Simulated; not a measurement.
CH5Cl2NSi: results and run times by method

CH5Cl2NSi (SMILES NC[SiH](Cl)Cl) has 10 atoms, and is taken here as neutral and with spin multiplicity 1. A run at the CCSD(T)/def2-TZVPP level (258 basis functions) took 3.2 min, on 4 threads of an Arm Neoverse V1. Every run below took under five minutes.

Neighbour distances include: Si–Cl 2.05 Å, Si–C 1.87 Å, C–N 1.46 Å, Si–H 1.48 Å. Single points, run with an electronic-structure code. Hardware for each run: 4 threads of an Arm Neoverse V1.

Method     Basis                       Energy (hartree)  Correlation energy (hartree)  HOMO–LUMO gap (eV)  Dipole (D)  Wall time  Notes
PBE-D4     def2-TZVPP (258 functions)  −1305.30254       –                             4.89                0.88        3.0 s      also forces
r²SCAN-D4  def2-TZVPP (258 functions)  −1305.80423       –                             5.57                0.93        6.5 s      also forces
B3LYP-D4   def2-TZVPP (258 functions)  −1306.00988       –                             6.75                0.94        6.5 s      also forces
PBE0-D4    def2-TZVPP (258 functions)  −1305.41554       –                             7.21                –           4.1 s
ωB97X-V    def2-TZVPP (258 functions)  −1305.73347       –                             11.71               –           10 s
B2PLYP     def2-TZVPP (258 functions)  −1305.48021       –                             –                   –           7.0 s      17 frozen orbitals
MP2        def2-QZVPP (474 functions)  −1304.34440       −0.96254                      –                   –           25 s       17 frozen orbitals
CCSD(T)    def2-TZVPP (258 functions)  −1304.32572       −0.98298                      –                   –           3.2 min    17 frozen orbitals

On like hardware and at like settings, r²SCAN-D4/def2-TZVPP took about 2.2 times as long as PBE-D4/def2-TZVPP, and B3LYP-D4/def2-TZVPP about 2.2 times. No ratio to PBE-D4/def2-TZVPP is drawn for the other higher levels, since the runs differ in settings.

The CCSD(T)/def2-TZVPP run was launched with:
    dft run in.yaml --threads 4 --pin off --events-out ev --progress --plain --max-ram 10444MiB

Times are wall-clock times, each measured once on a host shared with other jobs, which makes it rough. The times of the program are those of a development build of December 2026. Unless noted, its times include a search for a lower state from other starts. Results belong to these settings; their convergence is not shown here.
